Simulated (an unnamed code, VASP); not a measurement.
Timings for K2SnBr6: r²SCAN

The system is a crystal of composition K2SnBr6. A relaxation of cell and atoms at the r²SCAN+rVV10 level (9 atoms, 4×4×4 k mesh) took 34 s in the unnamed code, on 4 threads of an Arm Neoverse V2.

Starting cell: 9 atoms, space group Fm-3m, edges of 7.444 Å, angles of 60°, 32.41 Å³ per atom. Relaxation of cell and atoms, run with the unnamed code. Further output: fields on a grid. Settings: plane waves to 500 eV with PAW; a 4×4×4 k mesh; no spin polarisation. r²SCAN+rVV10 took 34 s on 4 threads of an Arm Neoverse V2. Result: relaxed volume 32.07 Å³/atom, gap 1.48 eV.

Another cell: 9 atoms, space group Fm-3m, edges of 7.529 Å, angles of 60°, 33.53 Å³ per atom. Single point with forces and stress, computed with VASP 6.6.1. Settings: plane waves to 520 eV with PAW (Br, K_sv, Sn_d); a 3×3×3 k mesh; no spin polarisation; PBE. Result: gap 1.25 eV, pressure 1.2 GPa, largest force 0.204 eV/Å.

The r²SCAN+rVV10 run was launched with:
    dft run input.yaml --threads 4 --pin off --max-ram 4608MiB --backend cpu --events-out ev --progress --plain --runs-dir out

Times are wall-clock times, each measured once on a host shared with other jobs, which makes it rough. The times of the unnamed code are those of a development build of December 2026. Gaps are read on the k mesh, which can miss the band edges. The results hold for the settings shown, and need not be converged.
